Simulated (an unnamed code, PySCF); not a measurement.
C3H6ClF at 13 levels of theory: results, times and hardware

C3H6ClF (SMILES CC(C)(F)Cl) has 11 atoms, and is taken here as neutral and with spin multiplicity 1. A run at the CCSD(T)/def2-TZVPP level (250 basis functions) took 2.8 min in the unnamed code, on 4 threads of an Arm Neoverse V1.

Neighbour distances: C–Cl 1.80 Å, C–F 1.37 Å, C–C 1.51 Å, C–H 1.09 Å. Single points, run with the unnamed code. Hardware for each run: 4 threads of an Arm Neoverse V1.

Method      Basis                       Energy (hartree)  Correlation energy (hartree)  HOMO–LUMO gap (eV)  Dipole (D)  Wall time  Notes
LDA         def2-TZVPP (250 functions)  −674.85526        –                             6.63                –           1.2 s
revPBE-D4   def2-TZVPP (250 functions)  −677.95823        –                             6.75                –           1.9 s
B97M-V      def2-TZVPP (250 functions)  −677.93789        –                             7.54                –           9.5 s
r²SCAN-D4   def2-TZVPP (250 functions)  −677.94720        –                             7.35                2.39        4.8 s      also forces
HSE06-D4    def2-TZVPP (250 functions)  −677.68456        –                             8.51                –           3.1 s
PBE0-D4     def2-TZVPP (250 functions)  −677.70413        –                             9.31                –           2.9 s
r²SCAN0-D4  def2-TZVPP (250 functions)  −677.92062        –                             9.71                –           5.0 s
PBE-QIDH    def2-TZVPP (250 functions)  −677.58745        –                             –                   –           5.5 s      9 frozen orbitals
MP2         def2-QZVPP (478 functions)  −677.20695        −1.03897                      –                   –           23 s       9 frozen orbitals
RPA@PBE     def2-TZVPP (250 functions)  −677.64562        −1.55568                      –                   –           5.5 s      9 frozen orbitals
CCSD(T)     def2-TZVPP (250 functions)  −677.19089        −1.04544                      –                   –           2.8 min    9 frozen orbitals

With matching settings and hardware, PBE-QIDH/def2-TZVPP took about 4.4 times as long as LDA/def2-TZVPP, RPA@PBE/def2-TZVPP about 4.4 times and CCSD(T)/def2-TZVPP about 140 times. No ratio to LDA/def2-TZVPP is drawn for r²SCAN-D4/def2-TZVPP or MP2/def2-QZVPP, since the runs differ in settings.

Neighbour distances: C–Cl 1.80 Å, C–F 1.37 Å, C–C 1.51 Å, C–H 1.09 Å. NMR calculations, computed with PySCF 2.14.0 (with in-house routines). Settings: pcSseg-2 (271 functions); density fitting. Each one ran with 1 thread of an AMD EPYC 9R45 (Zen 5).

Method  Mean C shielding (ppm)  Mean H shielding (ppm)  HOMO–LUMO gap (eV)
KT3     119.3                   29.80                   6.79
B97-2   121.6                   29.84                   8.88

The CCSD(T)/def2-TZVPP run was launched with:
    dft run in.yaml --threads 4 --pin off --events-out ev --progress --plain --max-ram 10444MiB

Each time is the wall time of a single run on a shared host, where other jobs can slow it. The unnamed code was a development build of December 2026, and later builds may differ in speed. Unless noted, its times include a search for a lower state from other starts. The results hold for the settings shown, and need not be converged.
